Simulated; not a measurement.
# The cost of calculations on C12H4N4

C12H4N4 has 20 atoms, and is taken here with a charge of −1 and with spin multiplicity 2. A run at the RPA@HF/6-31G level (152 basis functions) took 5.0 s, on 4 threads of an Arm Neoverse V2. Every run below took under a minute.

Neighbour distances: C–N 1.18 Å, C–C 1.37 to 1.44 Å, C–H 1.10 Å. Single points, computed with an electronic-structure code. Settings: def2-SVP (244 functions); unrestricted; no search from other starts. Each one ran with 4 threads of an Arm Neoverse V2.
- PBE-D4 (started from an earlier run): 7.5 s; energy −677.43104 hartree
- BHLYP-D4 (started from an earlier run): 15 s; energy −677.81347 hartree
- PBE0-D4: 12 s; energy −677.43460 hartree
- r²SCAN0-D4 (started from an earlier run): 22 s; energy −677.72264 hartree

No ratio to PBE-D4 is drawn for BHLYP-D4, PBE0-D4 or r²SCAN0-D4, because of different settings or a start from an earlier run.

Another geometry was used too. Neighbour distances: C–N 1.06 to 1.26 Å, C–C 1.23 to 1.59 Å, C–H 1.02 to 1.30 Å. The geometry need not be a minimum. Single point, run with an electronic-structure code. Settings: 6-31G (152 functions); restricted open-shell; no search from other starts. RPA@HF (16 frozen orbitals) took 5.0 s on 4 threads of an Arm Neoverse V2. Result: energy −675.58523 hartree, correlation energy −1.50470 hartree.

The RPA@HF/6-31G run was launched with `dft run in.yaml --threads 4 --pin off --events-out ev --progress --plain --max-ram 6963MiB`.

Each time is the wall time of a single run on a shared host, where other jobs can slow it. The program was a development build of December 2026, and later builds may differ in speed. The results hold for the settings shown, and need not be converged.
